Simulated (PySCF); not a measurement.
# What PBE0 and B3LYP cost for C3H7N3OSi

C3H7N3OSi (SMILES COc1cnn([SiH3])n1) has 15 atoms, and is taken here as neutral and with spin multiplicity 1. An NMR calculation at the B3LYP/pcSseg-1 level (178 basis functions) took 24 s in PySCF, on 1 thread of an Arm Neoverse V1. Every run below took under a minute.

Neighbour distances include: Si–N 1.79 Å, C–O 1.33 to 1.41 Å, N–N 1.32 to 1.34 Å, C–N 1.32 Å. NMR calculations, computed with PySCF 2.14.0 (with in-house routines). Settings: pcSseg-1 (178 functions); density fitting. Each one ran with 1 thread of an Arm Neoverse V1.

| Method | Mean C shielding (ppm) | Mean H shielding (ppm) | HOMO–LUMO gap (eV) | Wall time | Notes |
| --- | --- | --- | --- | --- | --- |
| B3LYP | 60.8 | 26.55 | 6.20 | 24 s |  |
| PBE0 | 66.5 | 26.28 | 6.59 | 26 s | continuum solvent, chloroform; also field gradients |

No ratio is drawn from the two times, since the runs differ in settings.

Each time is the wall time of a single run on a host shared with other jobs, which makes it rough. The results hold for the settings shown, and need not be converged.
